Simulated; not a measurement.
# BaIn3: results and run times by method

The system is a crystal of composition BaIn3. A run at the r²SCAN level (8 atoms, 6×6×6 k mesh) finished in 9.0 min, on 1 thread of an Intel Xeon Platinum 8259CL (Cascade Lake). Every run below took under ten minutes.

Cell: 8 atoms, space group Cmcm, edges of 8.078, 8.078 and 5.084 Å, angles of 90°, 90° and 129.6°, 31.97 Å³ per atom. Single points with forces, stress, bands on a path, DOS, Bader charges, populations and fields on a grid, run with an electronic-structure code. Settings: a 6×6×6 k mesh; no spin polarisation. Each one ran with 1 thread of an Intel Xeon Platinum 8259CL (Cascade Lake).
- PBE (plane waves to 420 eV with PAW): 5.0 min; no gap, pressure 0.0 GPa, largest force 0.003 eV/Å
- r²SCAN (plane waves to 500 eV with PAW): 9.0 min; no gap, pressure −0.9 GPa, largest force 0.157 eV/Å

No ratio is drawn from the two times, since the runs differ in settings.

The r²SCAN run was launched with `dft run input.yaml --threads 1 --pin off --max-ram 2560MiB --backend cpu --events-out ev --progress --plain --runs-dir out`.

Each time is the wall time of a single run on a shared host, where other jobs can slow it. The times of the program are those of a development build of December 2026. Results belong to these settings; their convergence is not shown here.
